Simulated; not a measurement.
# What r²SCAN and CCSD(T) cost for GeSiHClF

GeSiHClF (SMILES F[Si]1[Cl]->[GeH]1) has 5 atoms, and is taken here as neutral and with spin multiplicity 2. A run at the CCSD(T)/def2-SVP level (87 basis functions) took 26 s, on 1 thread of an Intel Xeon Platinum 8259CL (Cascade Lake).

Neighbour distances include: Ge–Cl 2.59 Å, Ge–Si 2.53 Å, Si–Cl 2.29 Å, Si–F 1.64 Å. Single points, run with an electronic-structure code. Settings: unrestricted. Hardware for each run: 1 thread of an Intel Xeon Platinum 8259CL (Cascade Lake).
- MP2 (def2-TZVPP, 177 functions; 20 frozen orbitals): 13 s; energy −2924.69898 hartree, correlation energy −0.76376 hartree
- CCSD(T) (def2-SVP, 87 functions; 20 frozen orbitals): 26 s; energy −2923.92359 hartree, correlation energy −0.64822 hartree

No ratio is drawn from the two times, since the runs differ in settings.

Another geometry was used too. Neighbour distances include: Ge–Cl 2.39 Å, Ge–Si 2.49 Å, Si–Cl 2.38 Å, Si–F 1.63 Å. Single point, computed with an electronic-structure code. Settings: def2-SVP (87 functions); unrestricted; no search from other starts. r²SCAN-D4 took 4.2 s on 1 thread of an Intel Xeon Platinum 8259CL (Cascade Lake). Result: energy −2926.49580 hartree.

The CCSD(T)/def2-SVP run was launched with `dft run input.yaml --threads 1 --pin off --max-ram 2610MiB --events-out events.jsonl --progress --plain --runs-dir runs`.

Times are wall-clock times, each measured once on a host shared with other jobs, which makes it rough. The times of the program are those of a development build of December 2026. Unless noted, its times include a search for a lower state from other starts. Results belong to these settings; their convergence is not shown here.
